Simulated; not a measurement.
# What PBE and RPA@PBE cost for C5H15NSn

C5H15NSn has 22 atoms, and is taken here as neutral and with spin multiplicity 1. A run at the RPA@PBE/def2-TZVP level (326 basis functions) finished in 11 s, on 4 threads of an Intel Xeon 6975P-C (Granite Rapids), building on an earlier run. Every run below took under a minute.

Neighbour distances include: Sn–N 2.08 Å, Sn–C 2.17 Å, C–N 1.46 Å, C–C 1.53 to 1.54 Å. Single points, run with an electronic-structure code. Settings: no search from other starts. Each run used 4 threads of an Intel Xeon 6975P-C (Granite Rapids).

| Method | Basis | Energy (hartree) | Correlation energy (hartree) | HOMO–LUMO gap (eV) | Dipole (D) | Wall time | Notes |
| --- | --- | --- | --- | --- | --- | --- | --- |
| PBE-D4 | def2-TZVP (326 functions) | −468.35746 | – | 4.49 | 0.37 | 4.2 s | core potential; started from an earlier run; also forces |
| r²SCAN-D4 | def2-TZVP (326 functions) | −468.62792 | – | 5.11 | – | 5.0 s | core potential; started from an earlier run |
| HF | STO-3G (72 functions) | −6212.85699 | – | 17.52 | – | 0.50 s |  |
| HSE06-D4 | def2-TZVP (326 functions) | −468.38920 | – | 5.93 | – | 4.7 s | core potential; started from an earlier run |
| PBE0-D4 | def2-TZVP (326 functions) | −468.40795 | – | 6.70 | – | 5.5 s | core potential; started from an earlier run |
| ωB97M-V | def2-TZVP (326 functions) | −468.50119 | – | 10.38 | – | 11 s | core potential; started from an earlier run |
| MP2 | def2-TZVP (326 functions) | −467.35346 | −1.40454 | – | – | 7.0 s | 10 frozen orbitals; core potential; started from an earlier run |
| RPA@PBE | def2-TZVP (326 functions) | −468.13540 | −2.26675 | – | – | 11 s | 10 frozen orbitals; core potential; started from an earlier run |

No ratio to PBE-D4/def2-TZVP is drawn for the higher levels, since the runs differ in settings.

The RPA@PBE/def2-TZVP run was launched with `dft run in.yaml --threads 4 --pin off --events-out ev --progress --plain --max-ram 4787MiB`.

Times are wall-clock times, each measured once on a host shared with other jobs, which makes it rough. The program was a development build of December 2026, and later builds may differ in speed. The results hold for the settings shown, and need not be converged.
